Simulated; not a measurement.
# AlSiPH3: results and run times by method

AlSiPH3 (SMILES [AlH2][PH]#[Si+]) has 6 atoms, and is taken here with a charge of +1 and with spin multiplicity 1. A run at the r²SCAN-D4/def2-SVP level (69 basis functions) needed 0.60 s, on 2 threads of an Intel Xeon 6975P-C (Granite Rapids).

Neighbour distances: Si–P 2.17 Å, Al–P 2.37 Å, P–H 1.43 Å, Al–H 1.53 to 1.54 Å. Single points, run with an electronic-structure code. Hardware for each run: 2 threads of an Intel Xeon 6975P-C (Granite Rapids).

| Method | Basis | Energy (hartree) | HOMO–LUMO gap (eV) | Wall time | Notes |
| --- | --- | --- | --- | --- | --- |
| r²SCAN-D4 | def2-SVP (69 functions) | −874.37809 | 2.17 | 0.60 s | no search from other starts |
| HF | STO-3G (30 functions) | −863.06336 | – | 0.08 s |  |

No cost ratio is given, since the runs differ in settings.

The r²SCAN-D4/def2-SVP run was launched with `dft run input.yaml --threads 2 --pin off --max-ram 4350MiB --events-out events.jsonl --progress --plain --runs-dir runs`.

Each time is the wall time of a single run on a host shared with other jobs, which makes it rough. The program was a development build of December 2026, and later builds may differ in speed. Unless noted, its times include a search for a lower state from other starts. Results belong to these settings; their convergence is not shown here.
